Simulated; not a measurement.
What r²SCAN and CCSD(T) cost for CH2BrGe

CH2BrGe (SMILES [CH2]=[Ge][Br]) has 5 atoms, and is taken here as neutral and with spin multiplicity 2. A run at the CCSD(T)/def2-SVP level (88 basis functions) needed 72 s, on 1 thread of an Intel Xeon at 2.5 GHz (Skylake/Cascade Lake).

Neighbour distances: Ge–Br 2.36 Å, Ge–C 1.95 Å, C–H 1.10 Å. Single points, computed with an electronic-structure code. Settings: unrestricted. Hardware for each run: 1 thread of an Intel Xeon at 2.5 GHz (Skylake/Cascade Lake).

Method   Basis                       Energy (hartree)  Correlation energy (hartree)  Dipole (D)  Wall time  Notes
PBE0     def2-TZVPD (166 functions)  −4689.84599       –                             2.50        44 s       also forces
MP2      def2-TZVPP (155 functions)  −4687.46372       −0.64067                      –           1.8 min    19 frozen orbitals
CCSD(T)  def2-SVP (88 functions)     −4686.77984       −0.58299                      –           72 s       19 frozen orbitals

No ratio to PBE0/def2-TZVPD is drawn for MP2/def2-TZVPP or CCSD(T)/def2-SVP, since the runs differ in settings.

Another geometry was used too. Neighbour distances: Ge–Br 2.36 Å, Ge–C 1.96 Å, C–H 1.08 Å. Single point, computed with an electronic-structure code. Settings: def2-SVP (88 functions); unrestricted; no search from other starts. r²SCAN-D4 took 9.3 s on 1 thread of an Intel Xeon at 2.5 GHz (Skylake/Cascade Lake). Result: energy −4689.79937 hartree.

The CCSD(T)/def2-SVP run was launched with:
    dft run input.yaml --threads 1 --pin off --max-ram 2610MiB --events-out events.jsonl --progress --plain --runs-dir runs

Each time is the wall time of a single run on a host shared with other jobs, which makes it rough. The times of the program are those of a development build of December 2026. Unless noted, its times include a search for a lower state from other starts. The results hold for the settings shown, and need not be converged.
